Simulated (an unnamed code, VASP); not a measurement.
# What PBE and HSE06 cost for OsGa2

The system is a crystal of composition OsGa2. A run at the HSE06 level (6 atoms, 4×4×4 k mesh) finished in 44 s in the unnamed code, on 4 threads of an AMD EPYC 9R45 (Zen 5).

Cell: 6 atoms, space group Fddd, edges of 5.999, 4.951 and 4.755 Å, angles of 76.3°, 53.3° and 50.4°, 14.13 Å³ per atom. Single points with forces, stress and bands on a path, computed with the unnamed code. Settings: no spin polarisation. Each run used 4 threads of an AMD EPYC 9R45 (Zen 5).
- PBE (plane waves to 420 eV with PAW; 8×8×8 mesh): 2.6 s; gap 0.74 eV, pressure 5.8 GPa, largest force 0.026 eV/Å
- r²SCAN (plane waves to 500 eV with PAW; 8×8×8 mesh): 5.5 s; gap 0.94 eV, pressure 0.0 GPa, largest force 0.000 eV/Å
- HF (plane waves to 420 eV with PAW; 4×4×4 mesh): 61 s; gap 5.78 eV, pressure 4.8 GPa, largest force 0.031 eV/Å
- HSE06 (plane waves to 420 eV with PAW; 4×4×4 mesh): 44 s; gap 1.29 eV, pressure −0.4 GPa, largest force 0.027 eV/Å
- PBE0 (plane waves to 420 eV with PAW; 4×4×4 mesh): 46 s; gap 1.95 eV, pressure −0.6 GPa, largest force 0.020 eV/Å

On like hardware and at like settings, PBE0 took about 0.75 times as long as HF. A ratio under one can come from fewer iterations or a quieter host.

Starting cell: 6 atoms, space group Fddd, edges of 6.009, 4.974 and 4.754 Å, angles of 76.3°, 53.5° and 50.2°, 14.24 Å³ per atom. Relaxation of cell and atoms, computed with VASP 6.6.1. Settings: plane waves to 600 eV with PAW (Ga_d, Os); an 8×8×8 k mesh; no spin polarisation; r²SCAN. Result: relaxed volume 14.14 Å³/atom, gap 0.92 eV.

The HSE06 run was launched with `dft run input.yaml --threads 4 --pin off --max-ram 5529MiB --backend cpu --events-out ev --progress --plain --runs-dir out`.

Times are wall-clock times, each measured once on a host shared with other jobs, which makes it rough. The times of the unnamed code are those of a development build of December 2026. Gaps are read on the k mesh, which can miss the band edges. The results hold for the settings shown, and need not be converged.
